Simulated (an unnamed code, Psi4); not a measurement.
Timings for C3HO: PBE, CCSD(T) and more

C3HO has 5 atoms, and is taken here as neutral and with spin multiplicity 2. A run at the CCSD(T)/def2-TZVPP level (138 basis functions) took 68 s in the unnamed code, on 2 threads of an Arm Neoverse V2.

Neighbour distances: C–O 1.20 Å, C–C 1.21 to 1.45 Å, C–H 1.10 Å. Single points, computed with the unnamed code. Settings: def2-TZVPP (138 functions); unrestricted. Each run used 2 threads of an Arm Neoverse V2.

Method     Energy (hartree)  Correlation energy (hartree)  Wall time  Notes
PBE-D4     −189.79213        –                             3.7 s
r²SCAN-D4  −189.90370        –                             8.0 s
B3LYP-D4   −190.01118        –                             6.0 s
PBE0-D4    −189.78204        –                             3.9 s
ωB97M-V    −189.94051        –                             21 s
CCSD(T)    −189.62191        −0.67248                      68 s       4 frozen orbitals

No ratio to PBE-D4 is drawn for the higher levels, because of different settings or searches for a lower state. ⟨S²⟩ of the unrestricted determinant reaches 1.35, against 0.75 for a pure spin state. The T1 diagnostic reaches 0.059, so coupled cluster is less dependable here than usual.

Another geometry was used too. Neighbour distances: C–O 1.19 Å, C–C 1.20 to 1.43 Å, C–H 1.11 Å. Single points, computed with Psi4 1.11. Settings: unrestricted.

Method      Basis                      Energy (hartree)  Correlation energy (hartree)  Dipole (D)  Notes
TPSSh       def2-TZVP (130 functions)  −190.00975        –                             1.90        also forces
DSD-PBEP86  def2-SVPD (91 functions)   −189.41083        –                             –           4 frozen orbitals; density fitting for correlation
MP2         def2-SVPD (91 functions)   −189.23178        −0.49737                      –           4 frozen orbitals

No ratio to TPSSh/def2-TZVP is drawn for DSD-PBEP86/def2-SVPD or MP2/def2-SVPD, since the runs differ in hardware and settings. ⟨S²⟩ of the unrestricted determinant reaches 1.33, against 0.75 for a pure spin state.

The CCSD(T)/def2-TZVPP run was launched with:
    dft run in.yaml --threads 2 --pin off --events-out ev --progress --plain --max-ram 4352MiB

Times are wall-clock times, each measured once on a shared host, where other jobs can slow it. The unnamed code was a development build of December 2026, and later builds may differ in speed. Unless noted, its times include a search for a lower state from other starts. The results hold for the settings shown, and need not be converged.
